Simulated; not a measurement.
# CH2GaOSn at 2 levels of theory: results, times and hardware

CH2GaOSn (SMILES [Ga][O][C][SnH2]) has 6 atoms, and is taken here as neutral and with spin multiplicity 2. A run at the r²SCAN-D4/def2-SVP level (96 basis functions) needed 4.2 s, on 2 threads of an Intel Xeon Platinum 8259CL (Cascade Lake).

Neighbour distances: Sn–C 2.37 Å, Ga–O 2.11 Å, C–O 1.20 Å, Sn–H 1.89 to 1.96 Å. Single points, computed with an electronic-structure code. Settings: unrestricted. Hardware for each run: 2 threads of an Intel Xeon Platinum 8259CL (Cascade Lake).
- r²SCAN-D4 (def2-SVP, 96 functions; no search from other starts; core potential): 4.2 s; energy −2253.28239 hartree
- HF (STO-3G, 57 functions): 42 s; energy −7976.52476 hartree

No ratio is drawn from the two times, since the runs differ in settings. ⟨S²⟩ of the unrestricted determinant reaches 1.95, against 0.75 for a pure spin state.

The r²SCAN-D4/def2-SVP run was launched with `dft run input.yaml --threads 2 --pin off --max-ram 4350MiB --events-out events.jsonl --progress --plain --runs-dir runs`.

Each time is the wall time of a single run on a shared host, where other jobs can slow it. The times of the program are those of a development build of December 2026. Unless noted, its times include a search for a lower state from other starts. Results belong to these settings; their convergence is not shown here.
